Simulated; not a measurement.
B2P3: results and run times by method

The system is a crystal of composition B2P3. A run at the r²SCAN level (10 atoms, 12×12×4 k mesh) finished in 23 s, on 1 thread of an Intel Xeon Platinum 8488C (Sapphire Rapids).

Cell: 10 atoms, space group P-3m1, edges of 3.216, 3.216 and 14.178 Å, angles of 90°, 90° and 120°, 12.70 Å³ per atom. Single points with forces and stress, run with an electronic-structure code. Settings: a 12×12×4 k mesh; no spin polarisation. Each one ran with 1 thread of an Intel Xeon Platinum 8488C (Sapphire Rapids).

Method  Basis        Gap (eV)  Pressure (GPa)  Largest force (eV/Å)  Wall time  Notes
PBE     PAW, 420 eV  none      0.0             0.004                 2.5 min    also bands on a path, DOS, Bader charges, populations and fields on a grid
r²SCAN  PAW, 500 eV  none      −1.1            0.222                 23 s

No cost ratio is given, since the runs differ in settings.

The r²SCAN run was launched with:
    dft run input.yaml --threads 1 --pin off --max-ram 2560MiB --backend cpu --events-out ev --progress --plain --runs-dir out

Times are wall-clock times, each measured once on a shared host, where other jobs can slow it. The times of the program are those of a development build of December 2026. The results hold for the settings shown, and need not be converged.
